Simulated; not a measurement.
# CH3BeClSi: results and run times by method

CH3BeClSi (SMILES C=[SiH][Be][Cl]) has 7 atoms, and is taken here as neutral and with spin multiplicity 1. A run at the CCSD(T)/def2-TZVP level (142 basis functions) needed 59 s, on 1 thread of an AMD EPYC (Zen 3). Every run below took under five minutes.

Neighbour distances include: Be–Cl 1.80 Å, Si–C 1.73 Å, Be–Si 2.14 Å, Si–H 1.49 Å. Single points, run with an electronic-structure code. Each one ran with 1 thread of an AMD EPYC (Zen 3).
- PBE0 (def2-TZVPD, 175 functions; also forces): 19 s; energy −804.05449 hartree, HOMO–LUMO gap 4.43 eV, dipole 0.44 D
- CCSD(T) (def2-TZVP, 142 functions; 11 frozen orbitals): 59 s; energy −803.33953 hartree, correlation energy −0.59874 hartree

No ratio is drawn from the two times, since the runs differ in settings.

Another geometry was used too. Neighbour distances include: Be–Cl 1.77 Å, Si–C 1.76 Å, Be–Si 2.14 Å, Si–H 1.47 Å. Single point, run with an electronic-structure code. Settings: def2-SVP (74 functions); no search from other starts. r²SCAN-D4 took 4.5 s on 1 thread of an AMD EPYC (Zen 3). Result: energy −803.99143 hartree.

The CCSD(T)/def2-TZVP run was launched with `dft run input.yaml --threads 1 --pin off --max-ram 2610MiB --events-out events.jsonl --progress --plain --runs-dir runs`.

Times are wall-clock times, each measured once on a host shared with other jobs, which makes it rough. The program was a development build of December 2026, and later builds may differ in speed. Unless noted, its times include a search for a lower state from other starts. Results belong to these settings; their convergence is not shown here.
